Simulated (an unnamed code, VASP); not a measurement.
# BiSb: results and run times by method

The system is a slab of composition BiSb. A run at the HSE06 level (2 atoms, 6×6×1 k mesh) took 42 s in the unnamed code, on one NVIDIA H100 GPU and 2 threads of an AMD EPYC 7R13 (Zen 3).

Cell: 2 atoms, edges of 4.214, 4.214 and 26.951 Å, angles of 90°, 90° and 120°. Single points with forces, stress and bands on a path, run with the unnamed code. Settings: no spin polarisation.

| Method | Basis | k mesh | Gap (eV) | Largest force (eV/Å) | Wall time | Hardware | Notes |
| --- | --- | --- | --- | --- | --- | --- | --- |
| PBE | PAW, 420 eV | 12×12×1 | 1.02 | 0.257 | 11 s | 2 threads, Arm Neoverse V1 |  |
| r²SCAN | PAW, 500 eV | 12×12×1 | 1.35 | 0.018 | 25 s | 2 threads, Arm Neoverse V1 |  |
| HSE06 | PAW, 420 eV | 6×6×1 | 1.53 | 0.115 | 42 s | 1 × NVIDIA H100 + 2 threads, AMD EPYC 7R13 (Zen 3) | also fields on a grid |
| PBE0 | PAW, 420 eV | 6×6×1 | 2.12 | 0.129 | 42 s | 1 × NVIDIA H100 + 2 threads, AMD EPYC 7R13 (Zen 3) |  |
| r²SCAN0 | PAW, 500 eV | 6×6×1 | 2.31 | 0.269 | 76 s | 1 × NVIDIA H100 + 2 threads, AMD EPYC 7R13 (Zen 3) | also fields on a grid |

No ratio to PBE is drawn for the higher levels, since the runs differ in hardware or settings.

The cell is the same as above. Single points with forces and stress, run with VASP 6.6.1. Settings: a 6×6×1 k mesh; no spin polarisation.

| Method | Basis | Gap (eV) | Largest force (eV/Å) | Hardware | Notes |
| --- | --- | --- | --- | --- | --- |
| PBE | PAW (Bi_d, Sb), 400 eV | 0.99 | 0.276 | 1 MPI rank, AMD EPYC (Zen 5) | also fields on a grid |
| r²SCAN | PAW (Bi_d, Sb), 440 eV | 1.32 | 0.046 | 1 MPI rank, AMD EPYC (Zen 5) |  |
| r²SCAN0 | PAW (Bi_d, Sb), 440 eV | 2.33 | 0.319 | 1 MPI rank, Intel Xeon |  |

The starting cell is the same as above. Relaxation of the atoms and part of the cell, run with the unnamed code. Settings: plane waves to 420 eV with PAW; a 6×6×1 k mesh; no spin polarisation. HSE06 took 3.1 min on one NVIDIA H100 GPU and 2 threads of an AMD EPYC 7R13 (Zen 3). Result: gap 1.56 eV.

Another structure of this composition, at the start: 2 atoms, edges of 4.249, 4.249 and 26.951 Å, angles of 90°, 90° and 120°. Relaxations of the atoms and part of the cell, run with the unnamed code. Settings: a 6×6×1 k mesh; no spin polarisation. Hardware for each run: one NVIDIA H100 GPU and 2 threads of an AMD EPYC 7R13 (Zen 3).

| Method | Basis | Gap (eV) | Wall time |
| --- | --- | --- | --- |
| LDA | PAW, 420 eV | 0.97 | 18 s |
| r²SCAN | PAW, 500 eV | 1.35 | 35 s |

No ratio is drawn from the two times, since the runs differ in settings.

Each step of the r²SCAN0 (VASP) run was launched with `mpirun -np 1 vasp_std > vasp.out`.

Each time is the wall time of a single run on a host shared with other jobs, which makes it rough. Other jobs may have used the GPU too. The times of the unnamed code are those of a development build of December 2026. Gaps lie between the cell's highest filled and lowest empty level on the k mesh. Results belong to these settings; their convergence is not shown here.
